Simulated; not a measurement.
# CH4AgSSi: results and run times by method

CH4AgSSi (SMILES [CH3][Ag-][SiH+][S]) has 8 atoms, and is taken here as neutral and with spin multiplicity 2. A run at the r²SCAN-D4/def2-SVP level (101 basis functions) needed 1.6 s, on 2 threads of an AMD EPYC 9B45 (Zen 5). Every run below took under ten seconds.

Neighbour distances include: Ag–Si 2.52 Å, Ag–C 2.20 Å, Si–S 2.02 Å, Si–H 1.49 Å. Single points, run with an electronic-structure code. Settings: unrestricted. Each run used 2 threads of an AMD EPYC 9B45 (Zen 5).

| Method | Basis | Energy (hartree) | Wall time | Notes |
| --- | --- | --- | --- | --- |
| r²SCAN-D4 | def2-SVP (101 functions) | −874.85323 | 1.6 s | no search from other starts; core potential |
| HF | STO-3G (54 functions) | −5865.05292 | 6.9 s |  |

No cost ratio is given, since the runs differ in settings. ⟨S²⟩ of the unrestricted determinant reaches 1.43, against 0.75 for a pure spin state.

The r²SCAN-D4/def2-SVP run was launched with `dft run input.yaml --threads 2 --pin off --max-ram 4350MiB --events-out events.jsonl --progress --plain --runs-dir runs`.

Each time is the wall time of a single run on a host shared with other jobs, which makes it rough. The program was a development build of December 2026, and later builds may differ in speed. Unless noted, its times include a search for a lower state from other starts. Results belong to these settings; their convergence is not shown here.
